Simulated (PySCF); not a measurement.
# Timings for Si2H5SOF: PBE and CAM-B3LYP

Si2H5SOF (SMILES F[SiH2]O[SiH2]S) has 10 atoms, and is taken here as neutral and with spin multiplicity 1. A run at the CAM-B3LYP/def2-TZVP level (203 basis functions) needed 11 s in PySCF, on 1 thread of an Arm Neoverse V2.

Neighbour distances include: Si–S 2.14 Å, Si–F 1.60 Å, Si–O 1.61 to 1.62 Å, S–H 1.33 Å. Single points, computed with PySCF 2.14.0 (with in-house routines). Settings: density fitting. Hardware for each run: 1 thread of an Arm Neoverse V2.

| Method | Basis | Energy (hartree) | HOMO–LUMO gap (eV) | Dipole (D) | Wall time | Notes |
| --- | --- | --- | --- | --- | --- | --- |
| PBE | cc-pVDZ (107 functions) | −1154.73582 | 5.88 | 1.67 | 3.8 s | continuum solvent, water |
| CAM-B3LYP | def2-TZVP (203 functions) | −1155.52929 | 9.94 | 1.32 | 11 s |  |

No cost ratio is given, since the runs differ in settings.

Times are wall-clock times, each measured once on a shared host, where other jobs can slow it. Results belong to these settings; their convergence is not shown here.
